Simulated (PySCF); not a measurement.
# TlN3H9 at 2 levels of theory: results, times and hardware

TlN3H9 has 13 atoms, and is taken here with a charge of +3 and with spin multiplicity 1. A run at the ωB97X level (113 basis functions) needed 7.5 s in PySCF, on 2 threads of an Arm Neoverse V2, building on an earlier run.

Neighbour distances: Tl–N 2.26 Å, N–H 1.04 Å. Single points with forces, run with PySCF 2.14.0. Settings: Tl def2-SVP with ECP60, N def2-SVP, H def2-SVP (113 functions); density fitting; started from an earlier run. Each one ran with 2 threads of an Arm Neoverse V2.

| Method | Energy (hartree) | HOMO–LUMO gap (eV) | Wall time |
| --- | --- | --- | --- |
| M06-L | −340.94575 | 4.88 | 11 s |
| ωB97X | −340.83848 | 11.17 | 7.5 s |

No ratio is drawn from the two times, because of a start from an earlier run.

The ωB97X run was launched with `OMP_NUM_THREADS=2 python run.py`.

Times are wall-clock times, each measured once on a host shared with other jobs, which makes it rough. Results belong to these settings; their convergence is not shown here.
